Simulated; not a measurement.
# Timings for C4H7BN2: HF and r²SCAN

C4H7BN2 (SMILES NC1=CC=C(N)B1) has 14 atoms, and is taken here as neutral and with spin multiplicity 1. A run at the r²SCAN-D4/def2-SVP level (133 basis functions) finished in 1.4 s, on 2 threads of an Intel Xeon 6975P-C (Granite Rapids). Every run below took under ten seconds.

Neighbour distances include: C–N 1.39 Å, C–C 1.35 to 1.48 Å, B–C 1.58 Å, N–H 1.01 Å. Single points, run with an electronic-structure code. Each one ran with 2 threads of an Intel Xeon 6975P-C (Granite Rapids).
- r²SCAN-D4 (def2-SVP, 133 functions; no search from other starts): 1.4 s; energy −290.54276 hartree, HOMO–LUMO gap 0.45 eV
- HF (STO-3G, 42 functions): 0.18 s; energy −285.45223 hartree

No ratio is drawn from the two times, since the runs differ in settings.

The r²SCAN-D4/def2-SVP run was launched with `dft run input.yaml --threads 2 --pin off --max-ram 5220MiB --events-out events.jsonl --progress --plain --runs-dir runs`.

Times are wall-clock times, each measured once on a shared host, where other jobs can slow it. The times of the program are those of a development build of December 2026. Unless noted, its times include a search for a lower state from other starts. Results belong to these settings; their convergence is not shown here.
